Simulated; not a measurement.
# The cost of calculations on Ge16H12

The system is a wire of composition Ge16H12. A run at the HSE06 level (28 atoms, 1×1×6 k mesh) needed 29 s, on one NVIDIA GB200 GPU and 8 threads of an Arm Neoverse V2. Every run below took under a minute.

Cell: 28 atoms, edges of 21.800, 21.800 and 4.013 Å, angles of 90°. Single point with forces, populations and analysis of states, run with an electronic-structure code. Settings: plane waves to 420 eV with PAW; a 1×1×6 k mesh; no spin polarisation. HSE06 took 29 s on one NVIDIA GB200 GPU and 8 threads of an Arm Neoverse V2. Result: gap 2.25 eV, largest force 0.317 eV/Å.

Starting cell: 28 atoms, edges of 21.800, 21.800 and 4.013 Å, angles of 90°. Its atoms' positions may differ from those above. Relaxation of the atoms, run with an electronic-structure code. Further output: populations. Settings: plane waves to 420 eV with PAW; a 1×1×8 k mesh; no spin polarisation. PBEsol took 3.6 s on one NVIDIA GB200 GPU and 8 threads of an Arm Neoverse V2. Result: gap 1.57 eV.

The HSE06 run was launched with `dft run in.yaml --threads 8 --pin off --max-ram 118750MiB --runs-dir r --events-out ev --progress --plain --backend cuda --devices 0, --max-vram 170GiB`.

Each time is the wall time of a single run on a shared host, where other jobs can slow it. Other jobs may have used the GPU too. The times of the program are those of a development build of December 2026. Gaps lie between the cell's highest filled and lowest empty level on the k mesh. The results hold for the settings shown, and need not be converged.
